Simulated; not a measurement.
# Timings for C6H6FN: PBE, B2PLYP and more

C6H6FN has 14 atoms, and is taken here with a charge of +1 and with spin multiplicity 2. A run at the B2PLYP/def2-TZVPP level took 19 s, on 4 threads of an Intel Xeon at 2.7 GHz. Every run below took under a minute.

Neighbour distances include: C–F 1.31 Å, C–N 1.32 Å, C–C 1.36 to 1.43 Å, N–H 1.01 Å. Single points, computed with an electronic-structure code. Settings: def2-TZVPP; unrestricted. Each one ran with 4 threads of an Intel Xeon at 2.7 GHz.

| Method | Energy (hartree) | Wall time | Notes |
| --- | --- | --- | --- |
| LDA | −383.51194 | 4.6 s |  |
| PBE-D4 | −386.27588 | 6.9 s |  |
| r²SCAN-D4 | −386.51974 | 13 s |  |
| B3LYP-D4 | −386.74212 | 13 s |  |
| PBE0-D4 | −386.29385 | 13 s |  |
| ωB97M-V | −386.58036 | 26 s |  |
| B2PLYP | −386.41366 | 19 s | 8 frozen orbitals |

No ratio to PBE-D4 is drawn for the higher levels, because of searches for a lower state.

The B2PLYP run was launched with `dft run input.yaml --threads 4 --pin off --max-ram 10240MiB --backend cpu --events-out ev --progress --plain --runs-dir out`.

Times are wall-clock times, each measured once on a shared host, where other jobs can slow it. The program was a development build of December 2026, and later builds may differ in speed. Unless noted, its times include a search for a lower state from other starts. The results hold for the settings shown, and need not be converged.
